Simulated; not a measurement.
# Al2HO: results and run times by method

Al2HO has 4 atoms, and is taken here as neutral and with spin multiplicity 6, which need not be its ground state. A run at the CCSDT(Q)/cc-pVDZ level (55 basis functions) took 75 s, on 1 thread of an Arm Neoverse V2. Every run below took under five minutes.

Neighbour distances: Al–Al 2.34 Å, Al–O 1.65 Å, O–H 0.95 Å. Single points, run with an electronic-structure code. Settings: unrestricted.

| Method | Basis | Energy (hartree) | Correlation energy (hartree) | Wall time | Hardware | Notes |
| --- | --- | --- | --- | --- | --- | --- |
| PBE | cc-pVDZ (55 functions) | −560.04676 | – | 16 s | 1 thread, Arm Neoverse V2 |  |
| B97M-V | cc-pVDZ (55 functions) | −560.24772 | – | 81 s | 1 thread, Arm Neoverse V2 |  |
| r²SCAN | cc-pVDZ (55 functions) | −560.31958 | – | 25 s | 1 thread, Arm Neoverse V2 |  |
| HF | cc-pVDZ (55 functions) | −559.06001 | – | 3.0 s | 1 thread, Arm Neoverse V2 |  |
| B3LYP | cc-pVDZ (55 functions) | −560.41300 | – | 11 s | 1 thread, Arm Neoverse V2 |  |
| PBE0 | cc-pVDZ (55 functions) | −560.08801 | – | 6.0 s | 1 thread, Arm Neoverse V2 |  |
| ωB97M-V | cc-pVDZ (55 functions) | −560.31346 | – | 28 s | 1 thread, Arm Neoverse V2 |  |
| B2PLYP | cc-pVDZ (55 functions) | −560.07568 | – | 6.5 s | 1 thread, Arm Neoverse V2 | 11 frozen orbitals |
| MP2 | STO-3G (24 functions) | −551.96408 | −0.05153 | 1.1 s | 1 thread, Arm Neoverse V2 | 11 frozen orbitals; also forces |
| RPA@PBE | cc-pVDZ (55 functions) | −559.46927 | −0.47891 | 17 s | 1 thread, Arm Neoverse V2 | 11 frozen orbitals |
| CCSD(T) | cc-pVDZ (55 functions) | −559.32166 | −0.26165 | 19 s | 1 thread, Arm Neoverse V2 | 11 frozen orbitals |
| CCSD(T) | cc-pVTZ (112 functions) | −559.45166 | −0.33362 | 51 s | 1 × NVIDIA H100 + 2 threads, AMD EPYC 7R13 (Zen 3) | 11 frozen orbitals; also forces |
| CCSDT(Q) | cc-pVDZ (55 functions) | −559.32330 | −0.26328 | 75 s | 1 thread, Arm Neoverse V2 | 11 frozen orbitals |

No ratio to PBE/cc-pVDZ is drawn for the higher levels, because of different hardware or settings or searches for a lower state. CCSDT(Q)/cc-pVDZ lies 1.64 millihartree below CCSD(T)/cc-pVDZ.

The CCSDT(Q)/cc-pVDZ run was launched with `dft run in.yaml --threads 1 --pin off --events-out ev --progress --plain --max-ram 2393MiB`.

Each time is the wall time of a single run on a host shared with other jobs, which makes it rough. Other jobs may have used the GPU too. The times of the program are those of a development build of December 2026. Unless noted, its times include a search for a lower state from other starts. Results belong to these settings; their convergence is not shown here.
